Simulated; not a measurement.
What BLYP and CCSD(T) cost for C2H4O3Si

C2H4O3Si (SMILES O=C(O)C(=O)[SiH3]) has 10 atoms, and is taken here as neutral and with spin multiplicity 1. A run at the CCSD(T)/def2-TZVPP level (253 basis functions) took 3.1 min, on 4 threads of an Arm Neoverse V2.

Neighbour distances include: Si–C 1.94 Å, C–O 1.20 to 1.32 Å, C–C 1.54 Å, Si–H 1.48 Å. Single points, computed with an electronic-structure code. Each one ran with 4 threads of an Arm Neoverse V2.

Method     Basis                       Energy (hartree)  Correlation energy (hartree)  HOMO–LUMO gap (eV)  Dipole (D)  Wall time  Notes
BLYP-D4    def2-TZVPP (253 functions)  −593.86824        –                             2.24                –           1.8 s
revPBE-D4  def2-TZVPP (253 functions)  −593.78217        –                             2.21                –           1.9 s
B97M-V     def2-TZVPP (253 functions)  −593.76298        –                             2.82                –           8.5 s
r²SCAN-D4  def2-TZVPP (253 functions)  −593.72793        –                             2.57                1.26        4.6 s      also forces
HSE06-D4   def2-TZVPP (253 functions)  −593.43586        –                             3.95                –           3.0 s
LC-ωPBE    def2-TZVPP (253 functions)  −593.62102        –                             9.89                –           2.5 s
PBE0-D4    def2-TZVPP (253 functions)  −593.45682        –                             4.75                –           2.8 s
B2PLYP     def2-TZVPP (253 functions)  −593.57717        –                             –                   –           6.0 s      10 frozen orbitals
MP2        def2-QZVPP (475 functions)  −592.94151        −1.20445                      –                   –           22 s       10 frozen orbitals
RPA@PBE    def2-TZVPP (253 functions)  −593.39977        −1.76820                      –                   –           5.5 s      10 frozen orbitals
CCSD(T)    def2-TZVPP (253 functions)  −592.90777        −1.19311                      –                   –           3.1 min    10 frozen orbitals

On like hardware and at like settings, B2PLYP/def2-TZVPP took about 3.3 times as long as BLYP-D4/def2-TZVPP, RPA@PBE/def2-TZVPP about 3.1 times and CCSD(T)/def2-TZVPP about 100 times. No ratio to BLYP-D4/def2-TZVPP is drawn for r²SCAN-D4/def2-TZVPP or MP2/def2-QZVPP, since the runs differ in settings.

The CCSD(T)/def2-TZVPP run was launched with:
    dft run in.yaml --threads 4 --pin off --events-out ev --progress --plain --max-ram 10444MiB

Each time is the wall time of a single run on a host shared with other jobs, which makes it rough. The program was a development build of December 2026, and later builds may differ in speed. Unless noted, its times include a search for a lower state from other starts. The results hold for the settings shown, and need not be converged.
